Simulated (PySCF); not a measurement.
# What ωB97X-D and PBE0 cost for C7H7BN2O

C7H7BN2O (SMILES OB1NN=Cc2ccccc21) has 18 atoms, and is taken here as neutral and with spin multiplicity 1. An NMR calculation at the PBE0/pcSseg-1 level (222 basis functions) took 37 s in PySCF, on 1 thread of an Arm Neoverse V2. Every run below took under five minutes.

Neighbour distances include: N–N 1.34 Å, B–O 1.37 Å, C–N 1.29 Å, B–N 1.43 Å. NMR calculations, run with PySCF 2.14.0 (with in-house routines). Settings: density fitting. Each one ran with 1 thread of an Arm Neoverse V2.
- PBE0 (pcSseg-1, 222 functions; continuum solvent, tetrahydrofuran): 37 s; mean C shielding 48.2 ppm, mean H shielding 23.53 ppm, HOMO–LUMO gap 5.38 eV
- ωB97X-D (pcSseg-2, 494 functions): 3.7 min; mean C shielding 42.3 ppm, mean H shielding 23.87 ppm, HOMO–LUMO gap 8.70 eV

No cost ratio is given, since the runs differ in settings.

Times are wall-clock times, each measured once on a host shared with other jobs, which makes it rough. Results belong to these settings; their convergence is not shown here.
